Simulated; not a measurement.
# What LDA and CCSD(T) cost for CH6ClSbSi

CH6ClSbSi (SMILES [CH3][SbH][SiH2]Cl) has 10 atoms, and is taken here as neutral and with spin multiplicity 1. A run at the CCSD(T)/def2-TZVPP level (249 basis functions) finished in 3.3 min, on 4 threads of an Arm Neoverse V1. Every run below took under five minutes.

Neighbour distances include: Si–Sb 2.57 Å, C–Sb 2.17 Å, Si–Cl 2.07 Å, Sb–H 1.71 Å. Single points, run with an electronic-structure code. Settings: core potential. Each one ran with 4 threads of an Arm Neoverse V1.

| Method | Basis | Energy (hartree) | Correlation energy (hartree) | HOMO–LUMO gap (eV) | Dipole (D) | Wall time | Notes |
| --- | --- | --- | --- | --- | --- | --- | --- |
| LDA | def2-TZVPP (249 functions) | −1028.32368 | – | 4.60 | – | 1.4 s |  |
| revPBE-D4 | def2-TZVPP (249 functions) | −1031.66321 | – | 4.70 | – | 2.3 s |  |
| B97M-V | def2-TZVPP (249 functions) | −1031.55602 | – | 4.99 | – | 12 s |  |
| r²SCAN-D4 | def2-TZVPP (249 functions) | −1031.76280 | – | 5.15 | 1.44 | 6.0 s | also forces |
| CAM-B3LYP-D4 | def2-TZVPP (249 functions) | −1031.73789 | – | 8.51 | – | 4.1 s |  |
| HSE06-D4 | def2-TZVPP (249 functions) | −1031.41955 | – | 5.65 | – | 3.9 s |  |
| PBE0-D4 | def2-TZVPP (249 functions) | −1031.43901 | – | 6.40 | – | 3.7 s |  |
| B2PLYP | def2-TZVPP (249 functions) | −1031.24544 | – | – | – | 6.5 s | 15 frozen orbitals |
| MP2 | def2-QZVPP (459 functions) | −1030.29707 | −1.13044 | – | – | 21 s | 15 frozen orbitals |
| RPA@PBE | def2-TZVPP (249 functions) | −1030.45004 | −1.36500 | – | – | 6.5 s | 15 frozen orbitals |
| CCSD(T) | def2-TZVPP (249 functions) | −1030.06562 | −0.92460 | – | – | 3.3 min | 15 frozen orbitals |

With matching settings and hardware, B2PLYP/def2-TZVPP took about 4.8 times as long as LDA/def2-TZVPP, RPA@PBE/def2-TZVPP about 4.8 times and CCSD(T)/def2-TZVPP about 150 times. No ratio to LDA/def2-TZVPP is drawn for r²SCAN-D4/def2-TZVPP or MP2/def2-QZVPP, since the runs differ in settings.

The CCSD(T)/def2-TZVPP run was launched with `dft run in.yaml --threads 4 --pin off --events-out ev --progress --plain --max-ram 10444MiB`.

Each time is the wall time of a single run on a host shared with other jobs, which makes it rough. The program was a development build of December 2026, and later builds may differ in speed. Unless noted, its times include a search for a lower state from other starts. Results belong to these settings; their convergence is not shown here.
